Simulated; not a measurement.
# Timings for SiNH3OCl: r²SCAN and PBE0

SiNH3OCl (SMILES [NH2+]=[Si](O)Cl) has 7 atoms, and is taken here with a charge of +1 and with spin multiplicity 3, which need not be its ground state. A run at the PBE0/def2-TZVPD level (193 basis functions) finished in 96 s, on 1 thread of an Intel Xeon at 2.5 GHz (Skylake/Cascade Lake). Every run below took under five minutes.

Neighbour distances include: Si–Cl 1.96 Å, Si–O 1.58 Å, Si–N 1.64 Å, O–H 0.97 Å. Single point, run with an electronic-structure code. Settings: def2-TZVPD (193 functions); unrestricted. PBE0 took 96 s on 1 thread of an Intel Xeon at 2.5 GHz (Skylake/Cascade Lake). Result: energy −880.76521 hartree.

Another geometry was used too. Neighbour distances include: Si–Cl 1.92 Å, Si–O 1.57 Å, Si–N 1.67 Å, O–H 0.96 Å. Single point, run with an electronic-structure code. Settings: def2-SVP (79 functions); unrestricted; no search from other starts. r²SCAN-D4 took 7.2 s on 1 thread of an Intel Xeon at 2.5 GHz (Skylake/Cascade Lake). Result: energy −880.63006 hartree.

The PBE0/def2-TZVPD run was launched with `dft run input.yaml --threads 1 --pin off --max-ram 2610MiB --events-out events.jsonl --progress --plain --runs-dir runs`.

Each time is the wall time of a single run on a host shared with other jobs, which makes it rough. The program was a development build of December 2026, and later builds may differ in speed. Unless noted, its times include a search for a lower state from other starts. The results hold for the settings shown, and need not be converged.
